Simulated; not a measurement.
# Timings for WH3OCl3F2: HF and B3LYP

WH3OCl3F2 has 10 atoms, and is taken here as neutral and with spin multiplicity 1. A geometry optimisation at the B3LYP/def2-SVP level (143 basis functions) took 32 s, on 4 threads of an Arm Neoverse V2. Every run below took under a minute.

Neighbour distances at the start: W–Cl 2.31 to 2.34 Å, W–F 1.87 Å, W–H 1.66 Å, O–H 0.97 to 0.99 Å. No bond of normal length joins WHCl3F2 and H2O, which come within 2.12 Å. Geometry optimisation, run with an electronic-structure code. Settings: def2-SVP (143 functions); core potential. B3LYP took 32 s on 4 threads of an Arm Neoverse V2. Result: energy −1724.02289 hartree, dipole 3.13 D.

Neighbour distances at the start: W–Cl 2.30 to 2.31 Å, W–F 1.86 Å, W–H 1.63 Å, O–H 0.95 to 0.97 Å. No bond of normal length joins WHCl3F2 and H2O, which come within 2.13 Å. Geometry optimisation, computed with an electronic-structure code. Settings: def2-SVP (143 functions); core potential. HF took 38 s on 4 threads of an Arm Neoverse V2. Result: energy −1719.84712 hartree, dipole 3.67 D.

The B3LYP run was launched with `dft run input.yaml --threads 4 --pin off --max-ram 5120MiB --backend cpu --events-out ev --progress --plain --runs-dir out`.

Each time is the wall time of a single run on a shared host, where other jobs can slow it. The times of the program are those of a development build of December 2026. Unless noted, its times include a search for a lower state from other starts. The results hold for the settings shown, and need not be converged.
